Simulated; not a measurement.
# The cost of calculations on C5H5FS

C5H5FS (SMILES FCc1ccsc1) has 12 atoms, and is taken here as neutral and with spin multiplicity 1. A run at the CCSD(T)/def2-SVP level (127 basis functions) took 25 s, on 2 threads of an Arm Neoverse V2.

Neighbour distances: C–S 1.73 Å, C–F 1.38 Å, C–C 1.38 to 1.50 Å, C–H 1.10 to 1.12 Å. Single points, computed with an electronic-structure code. Each run used 2 threads of an Arm Neoverse V2.
- MP2 (def2-TZVPP, 298 functions; 11 frozen orbitals): 11 s; energy −690.54400 hartree, correlation energy −1.22570 hartree
- CCSD(T) (def2-SVP, 127 functions; 11 frozen orbitals): 25 s; energy −689.90067 hartree, correlation energy −1.06005 hartree

No ratio is drawn from the two times, since the runs differ in settings.

Another geometry was used too. Neighbour distances: C–S 1.72 Å, C–F 1.37 Å, C–C 1.36 to 1.50 Å, C–H 1.07 to 1.10 Å. Single point, run with an electronic-structure code. Settings: def2-SVP (127 functions); no search from other starts. r²SCAN-D4 took 2.5 s on 2 threads of an Arm Neoverse V2. Result: energy −691.02942 hartree.

The CCSD(T)/def2-SVP run was launched with `dft run input.yaml --threads 2 --pin off --max-ram 4350MiB --events-out events.jsonl --progress --plain --runs-dir runs`.

Each time is the wall time of a single run on a shared host, where other jobs can slow it. The times of the program are those of a development build of December 2026. Unless noted, its times include a search for a lower state from other starts. The results hold for the settings shown, and need not be converged.
